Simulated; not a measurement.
Timings for WH4OCl4: PBE and B3LYP

WH4OCl4 has 10 atoms, and is taken here as neutral and with spin multiplicity 1. A geometry optimisation at the B3LYP/def2-SVP level (138 basis functions) finished in 2.4 min, on 4 threads of an Intel Xeon Platinum 8259CL (Cascade Lake). Every run below took under five minutes.

Neighbour distances at the start: W–Cl 2.27 to 2.36 Å, W–H 1.68 to 1.71 Å, O–H 0.97 to 0.99 Å. No bond of normal length joins WH2Cl4 and H2O, which come within 1.87 Å. Geometry optimisation, run with an electronic-structure code. Settings: def2-SVP (138 functions); core potential. B3LYP took 2.4 min on 4 threads of an Intel Xeon Platinum 8259CL (Cascade Lake). Result: energy −1985.11642 hartree, dipole 5.26 D.

Neighbour distances at the start: W–Cl 2.27 to 2.34 Å, W–H 1.68 to 1.71 Å, O–H 0.98 to 0.99 Å. No bond of normal length joins WH2Cl4 and H2O, which come within 1.86 Å. Geometry optimisation, computed with an electronic-structure code. Settings: def2-SVP (138 functions); core potential. PBE took 43 s on 4 threads of an Arm Neoverse V2. Result: energy −1984.24174 hartree, dipole 5.41 D.

The B3LYP run was launched with:
    dft run input.yaml --threads 4 --pin off --max-ram 5120MiB --backend cpu --events-out ev --progress --plain --runs-dir out

Each time is the wall time of a single run on a host shared with other jobs, which makes it rough. The times of the program are those of a development build of December 2026. Unless noted, its times include a search for a lower state from other starts. Results belong to these settings; their convergence is not shown here.
